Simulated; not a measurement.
# The cost of calculations on CH2BFO

CH2BFO has 6 atoms, and is taken here with a charge of +1 and with spin multiplicity 2. A run at the CCSD(T)/def2-TZVPP level (152 basis functions) took 38 s, on 2 threads of an Intel Xeon Platinum 8488C (Sapphire Rapids). Every run below took under a minute.

Neighbour distances include: B–F 1.31 Å, C–O 1.53 Å, B–O 1.32 Å, B–C 1.50 Å. Single points, run with an electronic-structure code. Settings: unrestricted. Each one ran with 2 threads of an Intel Xeon Platinum 8488C (Sapphire Rapids).

| Method | Basis | Energy (hartree) | Correlation energy (hartree) | Wall time | Notes |
| --- | --- | --- | --- | --- | --- |
| PBE-D4 | def2-TZVPP (152 functions) | −238.70367 | – | 3.5 s |  |
| r²SCAN-D4 | def2-TZVPP (152 functions) | −238.84607 | – | 6.5 s |  |
| B3LYP-D4 | def2-TZVPP (152 functions) | −238.96452 | – | 2.8 s |  |
| PBE0-D4 | def2-TZVPP (152 functions) | −238.70035 | – | 3.6 s |  |
| ωB97M-V | def2-TZVPP (152 functions) | −238.88286 | – | 14 s |  |
| B2PLYP | def2-TZVPP (152 functions) | −238.79716 | – | 5.5 s | 4 frozen orbitals |
| MP2 | def2-QZVPP (288 functions) | −238.54045 | −0.75057 | 26 s | 4 frozen orbitals |
| CCSD(T) | def2-TZVPP (152 functions) | −238.52190 | −0.74315 | 38 s | 4 frozen orbitals |

No ratio to PBE-D4/def2-TZVPP is drawn for the higher levels, because of different settings or searches for a lower state.

The CCSD(T)/def2-TZVPP run was launched with `dft run in.yaml --threads 2 --pin off --events-out ev --progress --plain --max-ram 4352MiB`.

Each time is the wall time of a single run on a host shared with other jobs, which makes it rough. The program was a development build of December 2026, and later builds may differ in speed. Unless noted, its times include a search for a lower state from other starts. The results hold for the settings shown, and need not be converged.
